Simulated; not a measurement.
# ZrNH at 11 levels of theory: results, times and hardware

ZrNH has 3 atoms, and is taken here with a charge of +1 and with spin multiplicity 4, which need not be its ground state. A run at the CCSDT(Q)/def2-TZVPP level (101 basis functions) needed 38 s, on one NVIDIA H100 GPU and 2 threads of an AMD EPYC 7R13 (Zen 3). Every run below took under a minute.

Neighbour distances: Zr–N 1.93 Å, N–H 1.02 Å. Single points, run with an electronic-structure code. Settings: unrestricted; core potential.

| Method | Basis | Energy (hartree) | Correlation energy (hartree) | Wall time | Hardware | Notes |
| --- | --- | --- | --- | --- | --- | --- |
| PBE | def2-TZVPP (101 functions) | −101.98501 | – | 30 s | 1 × NVIDIA H100 + 2 threads, AMD EPYC 7R13 (Zen 3) |  |
| r²SCAN | def2-TZVPP (101 functions) | −102.03759 | – | 22 s | 1 × NVIDIA H100 + 2 threads, AMD EPYC 7R13 (Zen 3) |  |
| HF | def2-TZVPP (101 functions) | −101.29384 | – | 8.5 s | 1 thread, AMD EPYC 7R13 (Zen 3) |  |
| B3LYP | def2-TZVPP (101 functions) | −102.05766 | – | 16 s | 1 × NVIDIA H100 + 2 threads, AMD EPYC 7R13 (Zen 3) |  |
| PBE0 | def2-TZVPP (101 functions) | −101.96640 | – | 20 s | 1 × NVIDIA H100 + 2 threads, AMD EPYC 7R13 (Zen 3) |  |
| ωB97M-V | def2-TZVPP (101 functions) | −101.93476 | – | 15 s | 1 × NVIDIA H100 + 2 threads, AMD EPYC 7R13 (Zen 3) |  |
| B2PLYP | def2-TZVPP (101 functions) | −101.84387 | – | 29 s | 1 × NVIDIA H100 + 2 threads, AMD EPYC 7R13 (Zen 3) | 5 frozen orbitals |
| MP2 | def2-SVP (50 functions) | −101.51591 | −0.30269 | 2.5 s | 1 thread, Arm Neoverse V2 | no frozen orbitals |
| RPA@PBE | def2-TZVPP (101 functions) | −101.67353 | −0.40887 | 49 s | 1 × NVIDIA H100 + 2 threads, AMD EPYC 7R13 (Zen 3) | 5 frozen orbitals |
| CCSD(T) | def2-TZVPP (101 functions) | −101.53477 | −0.24092 | 17 s | 1 × NVIDIA H100 + 2 threads, AMD EPYC 7R13 (Zen 3) | 5 frozen orbitals |
| CCSD(T) | def2-QZVPP (168 functions) | −101.55313 | −0.25474 | 44 s | 1 × NVIDIA H100 + 2 threads, AMD EPYC 7R13 (Zen 3) | 5 frozen orbitals |
| CCSDT(Q) | def2-TZVPP (101 functions) | −101.53631 | −0.24246 | 38 s | 1 × NVIDIA H100 + 2 threads, AMD EPYC 7R13 (Zen 3) | 5 frozen orbitals |

No ratio to PBE/def2-TZVPP is drawn for the higher levels, because of different hardware or settings or searches for a lower state. CCSDT(Q)/def2-TZVPP lies 1.54 millihartree below CCSD(T)/def2-TZVPP.

The CCSDT(Q)/def2-TZVPP run was launched with `dft run in.yaml --threads 2 --pin off --events-out ev --progress --plain --max-ram 24576MiB --backend cuda --devices 0, --max-vram 18GiB`.

Times are wall-clock times, each measured once on a shared host, where other jobs can slow it. Other jobs may have used the GPU too. The times of the program are those of a development build of December 2026. Unless noted, its times include a search for a lower state from other starts. Results belong to these settings; their convergence is not shown here.
